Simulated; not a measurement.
# AlSnSiH7O at 8 levels of theory: results, times and hardware

AlSnSiH7O (SMILES [AlH2][O][SnH2][SiH3]) has 11 atoms, and is taken here as neutral and with spin multiplicity 1. A run at the CCSD(T)/def2-TZVPP level (263 basis functions) finished in 5.9 min, on 4 threads of an Arm Neoverse N1. Every run below took under ten minutes.

Neighbour distances include: Sn–Si 2.57 Å, Sn–O 1.96 Å, Al–O 1.68 Å, Sn–H 1.71 Å. Single points, run with an electronic-structure code. Settings: core potential. Hardware for each run: 4 threads of an Arm Neoverse N1.

| Method | Basis | Energy (hartree) | Correlation energy (hartree) | HOMO–LUMO gap (eV) | Dipole (D) | Wall time | Notes |
| --- | --- | --- | --- | --- | --- | --- | --- |
| PBE-D4 | def2-TZVPP (263 functions) | −825.36278 | – | 4.81 | 1.48 | 4.8 s | also forces |
| r²SCAN-D4 | def2-TZVPP (263 functions) | −825.73308 | – | 5.38 | 1.56 | 9.5 s | also forces |
| B3LYP-D4 | def2-TZVPP (263 functions) | −825.88684 | – | 6.39 | 1.58 | 10 s | also forces |
| PBE0-D4 | def2-TZVPP (263 functions) | −825.43001 | – | 6.81 | – | 6.5 s |  |
| ωB97X-V | def2-TZVPP (263 functions) | −825.61776 | – | 10.94 | – | 17 s |  |
| B2PLYP | def2-TZVPP (263 functions) | −825.24338 | – | – | – | 11 s | 15 frozen orbitals |
| MP2 | def2-QZVPP (489 functions) | −824.29147 | −1.02863 | – | – | 39 s | 15 frozen orbitals |
| CCSD(T) | def2-TZVPP (263 functions) | −824.08837 | −0.84829 | – | – | 5.9 min | 15 frozen orbitals |

On like hardware and at like settings, r²SCAN-D4/def2-TZVPP took about 2.0 times as long as PBE-D4/def2-TZVPP, and B3LYP-D4/def2-TZVPP about 2.1 times. No ratio to PBE-D4/def2-TZVPP is drawn for the other higher levels, since the runs differ in settings.

The CCSD(T)/def2-TZVPP run was launched with `dft run in.yaml --threads 4 --pin off --events-out ev --progress --plain --max-ram 10444MiB`.

Each time is the wall time of a single run on a host shared with other jobs, which makes it rough. The program was a development build of December 2026, and later builds may differ in speed. Unless noted, its times include a search for a lower state from other starts. Results belong to these settings; their convergence is not shown here.
